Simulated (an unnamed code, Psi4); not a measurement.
Timings for SnN2H4: PBE, CCSD(T) and more

SnN2H4 has 7 atoms, and is taken here with a charge of +1 and with spin multiplicity 2. A run at the CCSD(T)/def2-TZVPP level (168 basis functions) needed 2.7 min in the unnamed code, on 4 threads of an Arm Neoverse V1.

Neighbour distances: Sn–N 2.02 Å, N–H 1.01 Å. Single points, run with the unnamed code. Settings: unrestricted; core potential. Hardware for each run: 4 threads of an Arm Neoverse V1.

Method     Basis                       Energy (hartree)  Correlation energy (hartree)  Wall time  Notes
PBE-D4     def2-TZVPP (168 functions)  −325.85810        –                             6.0 s
r²SCAN-D4  def2-TZVPP (168 functions)  −326.00575        –                             8.0 s
B3LYP-D4   def2-TZVPP (168 functions)  −326.06833        –                             5.5 s
PBE0-D4    def2-TZVPP (168 functions)  −325.85956        –                             5.5 s
ωB97M-V    def2-TZVPP (168 functions)  −325.87598        –                             27 s
B2PLYP     def2-TZVPP (168 functions)  −325.68486        –                             13 s       6 frozen orbitals
MP2        def2-QZVPP (316 functions)  −325.31748        −0.93321                      70 s       6 frozen orbitals
CCSD(T)    def2-TZVPP (168 functions)  −325.11602        −0.73893                      2.7 min    6 frozen orbitals

No ratio to PBE-D4/def2-TZVPP is drawn for the higher levels, because of different settings or searches for a lower state. The T1 diagnostic reaches 0.051, so coupled cluster is less dependable here than usual.

Another geometry was used too. Neighbour distances: Sn–N 2.04 Å, N–H 1.01 Å. Single points, run with Psi4 1.11. Settings: def2-SVP (74 functions); unrestricted; core potential.

Method      Energy (hartree)  Correlation energy (hartree)  Hardware                                       Notes
HSE06       −325.72082        –                             1 thread, Intel Xeon at 2.6 GHz (Ice Lake)     also forces
DSD-PBEP86  −325.12458        –                             1 thread, Intel Xeon at 2.6 GHz (Ice Lake)     6 frozen orbitals; density fitting for correlation
CCSD(T)     −324.67032        −0.47027                      1 thread, Intel Xeon 6975P-C (Granite Rapids)  6 frozen orbitals

No ratio to HSE06 is drawn for DSD-PBEP86 or CCSD(T), since the runs differ in hardware or settings.

The CCSD(T)/def2-TZVPP run was launched with:
    dft run in.yaml --threads 4 --pin off --events-out ev --progress --plain --max-ram 10444MiB

Times are wall-clock times, each measured once on a host shared with other jobs, which makes it rough. The times of the unnamed code are those of a development build of December 2026. Unless noted, its times include a search for a lower state from other starts. Results belong to these settings; their convergence is not shown here.
